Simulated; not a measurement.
# CaNi3: results and run times by method

The system is a crystal of composition CaNi3. A relaxation of cell and atoms at the r²SCAN level (12 atoms, 6×6×6 k mesh) finished in 5.3 min, on 4 threads of an Arm Neoverse V2.

Starting cell: 12 atoms, space group R-3m, edges of 8.498 Å, angles of 34.1°, 14.30 Å³ per atom. Relaxations of cell and atoms, computed with an electronic-structure code. Settings: a 6×6×6 k mesh; spin-polarised.

| Method | Basis | Relaxed volume (Å³/atom) | Gap (eV) | Net moment (μB) | Wall time | Hardware |
| --- | --- | --- | --- | --- | --- | --- |
| PBE | PAW, 420 eV | 14.64 | none | 2.44 | 5.1 min | 4 threads, Intel Xeon at 2.5 GHz (Skylake/Cascade Lake) |
| RPBE | PAW, 420 eV | 15.20 | none | 2.66 | 5.4 min | 4 threads, Intel Xeon at 2.5 GHz (Skylake/Cascade Lake) |
| r²SCAN | PAW, 500 eV | 14.19 | none | 3.31 | 5.3 min | 4 threads, Arm Neoverse V2 |

No ratio to PBE is drawn for r²SCAN, since the runs differ in hardware and settings.

The r²SCAN run was launched with `dft run input.yaml --threads 4 --pin off --max-ram 11264MiB --backend cpu --events-out ev --progress --plain --runs-dir out`.

Times are wall-clock times, each measured once on a shared host, where other jobs can slow it. The program was a development build of December 2026, and later builds may differ in speed. With spin, its times can include a search for a lower state. Some runs may not have reached the lowest state. Results belong to these settings; their convergence is not shown here.
